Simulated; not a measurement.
How long does PBE0 take for C2H2FNaZn?

C2H2FNaZn has 7 atoms, and is taken here as neutral and with spin multiplicity 3, which need not be its ground state. A run at the PBE0/def2-TZVPD level (218 basis functions) needed 2.6 min, on 2 threads of an Arm Neoverse V1. Every run below took under five minutes.

Neighbour distances include: Na–Zn 3.03 Å, Zn–F 1.93 Å, Zn–C 2.01 Å, Na–F 2.02 Å. Single point, run with an electronic-structure code. Settings: def2-TZVPD (218 functions); unrestricted. PBE0 took 2.6 min on 2 threads of an Arm Neoverse V1. Result: energy −2118.30754 hartree.

Another geometry was used too. Neighbour distances include: Na–Zn 2.80 Å, Zn–F 1.96 Å, Zn–C 2.00 Å, Na–F 1.83 Å. Single point, run with an electronic-structure code. Settings: def2-SVP (98 functions); unrestricted; no search from other starts. r²SCAN-D4 took 8.1 s on 2 threads of an Arm Neoverse V1. Result: energy −2118.17765 hartree.

The PBE0/def2-TZVPD run was launched with:
    dft run input.yaml --threads 2 --pin off --max-ram 4350MiB --events-out events.jsonl --progress --plain --runs-dir runs

Each time is the wall time of a single run on a host shared with other jobs, which makes it rough. The times of the program are those of a development build of December 2026. Unless noted, its times include a search for a lower state from other starts. The results hold for the settings shown, and need not be converged.
